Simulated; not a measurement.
# The cost of calculations on Ba2PtH6

The system is a crystal of composition Ba2PtH6. A run at the r²SCAN level (18 atoms, 6×6×5 k mesh) needed 2.2 min, on 1 thread of an Arm Neoverse V1.

Cell: 18 atoms, space group Cmce, edges of 7.894, 7.894 and 6.022 Å, angles of 90°, 90° and 44.9°, 14.70 Å³ per atom. Single points with forces, stress, populations and field gradients, computed with an electronic-structure code. Settings: a 6×6×5 k mesh; no spin polarisation. Each run used 1 thread of an Arm Neoverse V1.

| Method | Basis | Gap (eV) | Pressure (GPa) | Largest force (eV/Å) | Wall time |
| --- | --- | --- | --- | --- | --- |
| LDA | PAW, 420 eV | 1.73 | −3.5 | 0.160 | 62 s |
| PBE | PAW, 420 eV | 1.87 | 0.2 | 0.179 | 57 s |
| r²SCAN | PAW, 500 eV | 2.17 | −0.6 | 0.035 | 2.2 min |

No ratio to PBE is drawn for r²SCAN, since the runs differ in settings.

The r²SCAN run was launched with `dft run input.yaml --threads 1 --pin off --max-ram 2560MiB --backend cpu --events-out ev --progress --plain --runs-dir out`.

Each time is the wall time of a single run on a shared host, where other jobs can slow it. The program was a development build of December 2026, and later builds may differ in speed. Gaps are read on the k mesh, which can miss the band edges. Results belong to these settings; their convergence is not shown here.
